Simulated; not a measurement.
# How long does r²SCAN take for FeF3?

The system is a crystal of composition FeF3. A run at the r²SCAN level (8 atoms, 5×5×5 k mesh) needed 25 s, on 2 threads of an Intel Xeon 6975P-C (Granite Rapids). Every run below took under a minute.

Cell: 8 atoms, space group C2/c, edges of 5.293, 5.293 and 5.467 Å, angles of 119.5°, 119.5° and 60.1°, 13.64 Å³ per atom. Single points with forces, stress and field gradients, run with an electronic-structure code. Settings: a 5×5×5 k mesh; spin-polarised. Each one ran with 2 threads of an Intel Xeon 6975P-C (Granite Rapids).

| Method | Basis | Gap (eV) | Pressure (GPa) | Largest force (eV/Å) | Net moment (μB) | Wall time | Notes |
| --- | --- | --- | --- | --- | --- | --- | --- |
| LDA+U | PAW (an earlier set), 420 eV | 1.81 | −5.6 | 0.145 | 10.00 | 11 s | U = 4 eV on Fe; also populations and fields on a grid |
| PBEsol | PAW with unfrozen cores, 480 eV | 0.06 | −1.8 | 0.041 | 9.97 | 52 s |  |
| r²SCAN | PAW (an earlier set), 500 eV | 1.42 | −2.4 | – | 10.00 | 25 s | also populations |

No ratio to LDA+U is drawn for r²SCAN, since the runs differ in settings.

The r²SCAN run was launched with `dft run input.yaml --threads 2 --pin off --max-ram 5120MiB --backend cpu --events-out ev --progress --plain --runs-dir out`.

Each time is the wall time of a single run on a shared host, where other jobs can slow it. The program was a development build of December 2026, and later builds may differ in speed. With spin, its times can include a search for a lower state. Gaps are read on the k mesh, which can miss the band edges. Some runs may not have reached the lowest state. The results hold for the settings shown, and need not be converged.
